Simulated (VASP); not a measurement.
# YBi2S4Br at 2 levels of theory: results, times and hardware

The system is a crystal of composition YBi2S4Br. A run at the r²SCAN level (8 atoms, 4×4×2 k mesh) took 5.5 min in VASP, with 1 MPI rank on an Intel Xeon. Every run below took under ten minutes.

Cell: 8 atoms, space group P4/mmm, edges of 4.294, 4.294 and 10.151 Å, angles of 90°, 23.40 Å³ per atom. Single points with forces and stress, computed with VASP 6.6.1. Settings: a 4×4×2 k mesh; no spin polarisation. Each run used 1 MPI rank on an Intel Xeon.

| Method | Basis | Gap (eV) | Pressure (GPa) | Largest force (eV/Å) | Wall time |
| --- | --- | --- | --- | --- | --- |
| revPBE-D3(BJ) | PAW (Bi_d, Br, S, Y_sv), 500 eV | none | 18.1 | 4.553 | 74 s |
| r²SCAN | PAW (Bi_d, Br, S, Y_sv), 550 eV | none | 21.8 | 4.495 | 5.5 min |

No ratio is drawn from the two times, since the runs differ in settings. The forces show that the atoms are well away from equilibrium. The time of r²SCAN includes a first step with PBE, which took 1.8 min.

Each step of the r²SCAN run was launched with `mpirun -np 1 vasp_std > vasp.out`.

Each time is the wall time of a single run on a host shared with other jobs, which makes it rough. The results hold for the settings shown, and need not be converged.
